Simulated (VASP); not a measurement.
Cr3As: results and run times by method

The system is a crystal of composition Cr3As. A run at the r²SCAN level (4 atoms, 8×8×8 k mesh) took 5.3 min in VASP, with 1 MPI rank on an Intel Xeon. Every run below took under ten minutes.

Cell: 4 atoms, space group Fm-3m, edges of 4.083 Å, angles of 60°, 12.03 Å³ per atom. Single points with populations, run with VASP 6.6.1. Settings: an 8×8×8 k mesh; spin-polarised. Each run used 1 MPI rank on an Intel Xeon.

Method  Basis                    Gap (eV)  Pressure (GPa)  Net moment (μB)  Wall time  Notes
LDA     PAW (As, Cr_pv), 500 eV  none      −13.3           0.13             2.0 min    also fields on a grid
PBEsol  PAW (As, Cr_pv), 500 eV  none      −3.4            0.65             2.5 min    also fields on a grid
r²SCAN  PAW (As, Cr_pv), 550 eV  none      11.4            1.00             5.3 min

No ratio to LDA is drawn for r²SCAN, since the runs differ in settings. The time of r²SCAN includes a first step with PBE, which took 2.0 min.

Each step of the r²SCAN run was launched with:
    mpirun -np 1 vasp_std > vasp.out

Each time is the wall time of a single run on a host shared with other jobs, which makes it rough. The results hold for the settings shown, and need not be converged.
